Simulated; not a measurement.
The cost of calculations on C3H6FN

C3H6FN (SMILES C=CNCF) has 11 atoms, and is taken here as neutral and with spin multiplicity 1. A run at the CCSD(T)/def2-TZVPP level (239 basis functions) took 1.9 min, on 4 threads of an Arm Neoverse V2.

Neighbour distances include: C–F 1.40 Å, C–N 1.39 to 1.40 Å, C–C 1.33 Å, N–H 1.01 Å. Single points, computed with an electronic-structure code. Each one ran with 4 threads of an Arm Neoverse V2.

Method     Basis                       Energy (hartree)  Correlation energy (hartree)  HOMO–LUMO gap (eV)  Dipole (D)  Wall time  Notes
PBE-D4     def2-TZVPP (239 functions)  −272.29821        –                             4.87                2.11        1.9 s      also forces
r²SCAN-D4  def2-TZVPP (239 functions)  −272.46690        –                             5.34                2.16        3.5 s      also forces
PBE0-D4    def2-TZVPP (239 functions)  −272.31295        –                             7.02                –           1.9 s
ωB97M-V    def2-TZVPP (239 functions)  −272.50536        –                             11.04               2.14        7.5 s      also forces
ωB97X-V    def2-TZVPP (239 functions)  −272.52407        –                             11.51               –           5.5 s
B2PLYP     def2-TZVPP (239 functions)  −272.40492        –                             –                   –           3.8 s      5 frozen orbitals
MP2        def2-QZVPP (465 functions)  −272.10642        −1.02522                      –                   –           16 s       5 frozen orbitals
CCSD(T)    def2-TZVPP (239 functions)  −272.09332        −1.02450                      –                   –           1.9 min    5 frozen orbitals

On like hardware and at like settings, r²SCAN-D4/def2-TZVPP took about 1.8 times as long as PBE-D4/def2-TZVPP, and ωB97M-V/def2-TZVPP about 4.0 times. No ratio to PBE-D4/def2-TZVPP is drawn for the other higher levels, since the runs differ in settings.

The CCSD(T)/def2-TZVPP run was launched with:
    dft run in.yaml --threads 4 --pin off --events-out ev --progress --plain --max-ram 10444MiB

Times are wall-clock times, each measured once on a shared host, where other jobs can slow it. The times of the program are those of a development build of December 2026. Unless noted, its times include a search for a lower state from other starts. Results belong to these settings; their convergence is not shown here.
